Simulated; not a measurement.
# WO3: results and run times by method

WO3 has 4 atoms, and is taken here with a charge of −1 and with spin multiplicity 2. A run at the CCSDT/ANO-RCC-MB level (58 basis functions) took 2.6 min, on 1 thread of an Arm Neoverse V2. Every run below took under five minutes.

Neighbour distances: W–O 1.75 Å. Single points, run with an electronic-structure code. Settings: unrestricted; core potential. Each one ran with 4 threads of an Intel Xeon Platinum 8259CL (Cascade Lake).

| Method | Basis | Energy (hartree) | Wall time | Notes |
| --- | --- | --- | --- | --- |
| LDA | def2-TZVPPD | −291.40536 | 1.2 s |  |
| PBE-D4 | def2-TZVPPD | −292.91905 | 2.3 s |  |
| r²SCAN-D4 | def2-TZVPPD | −293.02354 | 4.3 s |  |
| B3LYP-D4 | def2-TZVPPD | −293.11036 | 3.9 s |  |
| PBE0-D4 | def2-SVPD (104 functions) | −292.54445 | 1.7 s |  |
| ωB97M-V | def2-TZVPPD | −292.92477 | 21 s |  |
| B2PLYP | def2-TZVPPD | −292.84137 | 7.0 s | 3 frozen orbitals |

No ratio to PBE-D4/def2-TZVPPD is drawn for the higher levels, because of different settings or searches for a lower state.

Another geometry was used too. Neighbour distances: W–O 1.72 Å. Single point with forces, computed with an electronic-structure code. Settings: ANO-RCC-MB (58 functions); unrestricted. CCSDT (33 frozen orbitals) took 2.6 min on 1 thread of an Arm Neoverse V2. Result: energy −16365.10666 hartree, correlation energy −0.37505 hartree.

⟨S²⟩ of the unrestricted determinant reaches 1.20, against 0.75 for a pure spin state. The T1 diagnostic reaches 0.053, so coupled cluster is less dependable here than usual.

The CCSDT/ANO-RCC-MB run was launched with `dft run job.yaml --threads 1 --pin off --max-ram 2610MiB --events-out events.jsonl --progress --plain --runs-dir runs`.

Each time is the wall time of a single run on a shared host, where other jobs can slow it. The times of the program are those of a development build of December 2026. Unless noted, its times include a search for a lower state from other starts. Results belong to these settings; their convergence is not shown here.
